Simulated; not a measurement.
# How long does HSE06 take for YScO3?

The system is a crystal of composition YScO3. A run at the HSE06 level (10 atoms, 4×4×4 k mesh) finished in 2.9 min, on 4 threads of an Arm Neoverse V2. Every run below took under five minutes.

Cell: 10 atoms, space group P2_1/m, edges of 5.945, 3.815 and 5.881 Å, angles of 90°, 81.2° and 90°, 13.18 Å³ per atom. Single points with forces, stress and bands on a path, run with an electronic-structure code. Settings: no spin polarisation. Each one ran with 4 threads of an Arm Neoverse V2.

| Method | Basis | k mesh | Gap (eV) | Pressure (GPa) | Largest force (eV/Å) | Wall time |
| --- | --- | --- | --- | --- | --- | --- |
| PBE | PAW, 420 eV | 4×6×4 | 4.23 | 2.6 | 0.046 | 7.8 s |
| r²SCAN | PAW, 500 eV | 4×6×4 | 4.75 | 0.0 | 0.003 | 13 s |
| HSE06 | PAW, 420 eV | 4×4×4 | 5.69 | −0.9 | 0.131 | 2.9 min |
| PBE0 | PAW, 420 eV | 4×4×4 | 6.43 | −0.9 | 0.119 | 2.9 min |

No ratio to PBE is drawn for r²SCAN, HSE06 or PBE0, since the runs differ in settings.

Starting cell: 10 atoms, space group P2_1/m, edges of 6.145, 3.854 and 5.958 Å, angles of 90°, 78.3° and 90°, 13.82 Å³ per atom. Relaxation of cell and atoms, computed with an electronic-structure code. Settings: plane waves to 500 eV with PAW; a 4×6×4 k mesh; no spin polarisation. r²SCAN took 85 s on 4 threads of an Arm Neoverse V2. Result: relaxed volume 13.18 Å³/atom, gap 4.75 eV.

The HSE06 run was launched with `dft run input.yaml --threads 4 --pin off --max-ram 6451MiB --backend cpu --events-out ev --progress --plain --runs-dir out`.

Each time is the wall time of a single run on a host shared with other jobs, which makes it rough. The times of the program are those of a development build of December 2026. Gaps are read on the k mesh, which can miss the band edges. Results belong to these settings; their convergence is not shown here.
